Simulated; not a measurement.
# The cost of calculations on As2Te4

As2Te4 has 6 atoms, and is taken here as neutral and with spin multiplicity 1. A run at the PBE0-D4/def2-TZVPD level (344 basis functions) needed 27 s, on 4 threads of an Arm Neoverse V1. Every run below took under a minute.

Neighbour distances: Te–Te 3.36 Å, As–Te 2.47 to 2.81 Å. Single points, computed with an electronic-structure code. Settings: def2-TZVPD (344 functions); no search from other starts; core potential. Each run used 4 threads of an Arm Neoverse V1.

| Method | Energy (hartree) | HOMO–LUMO gap (eV) | Wall time | Notes |
| --- | --- | --- | --- | --- |
| PBE-D4 | −5543.33606 | 0.36 | 9.0 s | started from an earlier run |
| revPBE-D4 | −5543.86016 | 0.37 | 10 s | started from an earlier run |
| PBE0-D4 | −5543.49640 | 1.44 | 27 s |  |

No ratio to PBE-D4 is drawn for PBE0-D4, since the runs differ in settings.

The PBE0-D4 run was launched with `dft run in.yaml --threads 4 --pin off --events-out ev --progress --plain --max-ram 6963MiB`.

Each time is the wall time of a single run on a shared host, where other jobs can slow it. The times of the program are those of a development build of December 2026. Results belong to these settings; their convergence is not shown here.
